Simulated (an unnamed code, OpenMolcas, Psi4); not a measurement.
YF3 at 10 levels of theory: results, times and hardware

YF3 has 4 atoms, and is taken here with a charge of +1 and with spin multiplicity 2. A run at the CCSD(T)/def2-TZVPP level (149 basis functions) took 2.9 min in the unnamed code, on 4 threads of an Arm Neoverse V1, building on an earlier run.

Neighbour distances: Y–F 2.00 Å. Single points, run with the unnamed code. Settings: unrestricted; no search from other starts; core potential; started from an earlier run. Hardware for each run: 4 threads of an Arm Neoverse V1.

Method     Basis                       Energy (hartree)  Correlation energy (hartree)  Wall time  Notes
PBE-D4     def2-TZVP (133 functions)   −337.53713        –                             3.8 s
r²SCAN-D4  def2-TZVP (133 functions)   −337.69767        –                             9.0 s
PBE0-D4    def2-TZVP (133 functions)   −337.48360        –                             5.5 s
CCSD(T)    def2-TZVPP (149 functions)  −337.14031        −0.98252                      2.9 min    3 frozen orbitals

No ratio to PBE-D4/def2-TZVP is drawn for r²SCAN-D4/def2-TZVP, PBE0-D4/def2-TZVP or CCSD(T)/def2-TZVPP, because of different settings or a start from an earlier run.

Neighbour distances: Y–F 2.00 Å. Single points, computed with Psi4 1.11. Settings: def2-SVP (73 functions); unrestricted; core potential. Hardware for each run: 1 thread of an Intel Xeon Platinum 8375C (Ice Lake).

Method  Energy (hartree)  Correlation energy (hartree)  Notes
HF      −335.72829        –                             also forces
MP2     −336.45819        −0.72992                      3 frozen orbitals
CCSD    −336.47089        −0.74262                      3 frozen orbitals

MP2 gives 98 % of the correlation energy of CCSD. The T1 diagnostic reaches 0.048, so coupled cluster is less dependable here than usual.

The geometry is the same as just above. Single points, computed with OpenMolcas 26.06. Settings: def2-SVP (73 functions); unrestricted; core potential. Each one ran with 1 thread of an Arm Neoverse V1.

Method  Energy (hartree)
revPBE  −337.37183
r²SCAN  −337.31987
HF      −335.76887
B3LYP   −337.42404

The CCSD(T)/def2-TZVPP run was launched with:
    dft run in.yaml --threads 4 --pin off --events-out ev --progress --plain --max-ram 3916MiB

Times are wall-clock times, each measured once on a shared host, where other jobs can slow it. The times of the unnamed code are those of a development build of December 2026. The results hold for the settings shown, and need not be converged.
